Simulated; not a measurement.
# Timings for C2H3AlGe: r²SCAN, CCSD(T) and more

C2H3AlGe (SMILES C=[C]1[AlH][Ge]1) has 7 atoms, and is taken here as neutral and with spin multiplicity 1. A run at the CCSD(T)/def2-TZVP level (165 basis functions) finished in 34 s, on 2 threads of an Arm Neoverse V2.

Neighbour distances include: Al–Ge 2.43 Å, Ge–C 1.87 Å, Al–C 2.00 Å, C–C 1.35 Å. Single points, run with an electronic-structure code. Hardware for each run: 2 threads of an Arm Neoverse V2.

| Method | Basis | Energy (hartree) | Correlation energy (hartree) | HOMO–LUMO gap (eV) | Dipole (D) | Wall time | Notes |
| --- | --- | --- | --- | --- | --- | --- | --- |
| PBE0 | def2-TZVPD (198 functions) | −2396.93878 | – | 4.73 | 1.48 | 6.3 s | also forces |
| CCSD(T) | def2-TZVP (165 functions) | −2395.38967 | −0.68210 | – | – | 34 s | 16 frozen orbitals |

No cost ratio is given, since the runs differ in settings.

Another geometry was used too. Neighbour distances include: Al–Ge 2.36 Å, Ge–C 1.88 Å, Al–C 2.15 Å, C–C 1.33 Å. Single point, computed with an electronic-structure code. Settings: def2-SVP (93 functions); no search from other starts. r²SCAN-D4 took 1.5 s on 2 threads of an Arm Neoverse V2. Result: energy −2396.89071 hartree.

The CCSD(T)/def2-TZVP run was launched with `dft run input.yaml --threads 2 --pin off --max-ram 4350MiB --events-out events.jsonl --progress --plain --runs-dir runs`.

Times are wall-clock times, each measured once on a shared host, where other jobs can slow it. The times of the program are those of a development build of December 2026. Unless noted, its times include a search for a lower state from other starts. Results belong to these settings; their convergence is not shown here.
